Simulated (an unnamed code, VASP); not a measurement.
# MnCoO2 at 2 levels of theory: results, times and hardware

The system is a crystal of composition MnCoO2. A run at the HSE06 level (4 atoms, 5×5×5 k mesh) took 71 min in VASP, with 4 MPI ranks on an Intel Xeon Platinum 8375C (Ice Lake).

Cell: 4 atoms, space group R-3m, edges of 2.813, 2.813 and 6.112 Å, angles of 103.3°, 103.3° and 60°, 10.09 Å³ per atom. Single point with forces, stress and populations, computed with VASP 6.6.1. Settings: plane waves to 520 eV with PAW (Co, Mn_pv, O); a 5×5×5 k mesh; spin-polarised. HSE06 took 71 min with 4 MPI ranks on an Intel Xeon Platinum 8375C (Ice Lake). Result: gap 0.85 eV, pressure 5.3 GPa, largest force 0.576 eV/Å, net moment 4.00 μB.

The forces show that the atoms are well away from equilibrium. The time of HSE06 includes a first step with PBE, which took 21 s.

Another cell: 8 atoms, space group R-3m, edges of 6.160, 2.835 and 7.349 Å, angles of 67.3°, 131.3° and 90°, 10.33 Å³ per atom. Single point with forces, stress, bands on a path, DOS, Bader charges, populations and fields on a grid, computed with the unnamed code. Settings: plane waves to 420 eV with PAW; a 4×8×4 k mesh; spin-polarised; started from an earlier run; PBE+U (U = 3.65 eV on Co, 3.76 eV on Mn). Result: no gap, pressure 10.9 GPa, largest force 0.790 eV/Å, net moment 8.44 μB.

The forces show that the atoms are well away from equilibrium.

Each step of the HSE06 run was launched with `mpirun -np 4 vasp_std > vasp.out`.

Each time is the wall time of a single run on a host shared with other jobs, which makes it rough. The unnamed code was a development build of December 2026. Gaps are read on the k mesh, which can miss the band edges. Results belong to these settings; their convergence is not shown here.
